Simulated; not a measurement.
# How long does RPA@PBE take for Ru4Pt2?

Ru4Pt2 has 6 atoms, and is taken here with a charge of +1 and with spin multiplicity 2. A run at the RPA@PBE/def2-TZVP level (240 basis functions) needed 52 s, on 4 threads of an Arm Neoverse V1, building on an earlier run.

Neighbour distances: Ru–Pt 2.47 to 3.50 Å, Ru–Ru 2.25 to 3.28 Å. Single points, run with an electronic-structure code. Settings: def2-TZVP (240 functions); unrestricted; no search from other starts; core potential; started from an earlier run. Each run used 4 threads of an Arm Neoverse V1.

| Method | Energy (hartree) | Correlation energy (hartree) | Wall time | Notes |
| --- | --- | --- | --- | --- |
| PBE-D4 | −618.42036 | – | 35 s | also forces |
| revPBE-D4 | −618.64552 | – | 30 s |  |
| r²SCAN-D4 | −618.41573 | – | 1.9 min |  |
| CAM-B3LYP-D4 | −617.69320 | – | 1.8 min |  |
| LC-ωPBE | −617.98877 | – | 81 s |  |
| PBE0-D4 | −618.00224 | – | 2.9 min |  |
| MP2 | −615.67689 | −2.68865 | 82 s | no frozen orbitals |
| RPA@PBE | −616.57860 | −4.19312 | 52 s | no frozen orbitals |

No ratio to PBE-D4 is drawn for the higher levels, since the runs differ in settings. ⟨S²⟩ of the unrestricted determinant reaches 7.20, against 0.75 for a pure spin state.

The RPA@PBE run was launched with `dft run in.yaml --threads 4 --pin off --events-out ev --progress --plain --max-ram 4787MiB`.

Each time is the wall time of a single run on a shared host, where other jobs can slow it. The program was a development build of December 2026, and later builds may differ in speed. Results belong to these settings; their convergence is not shown here.
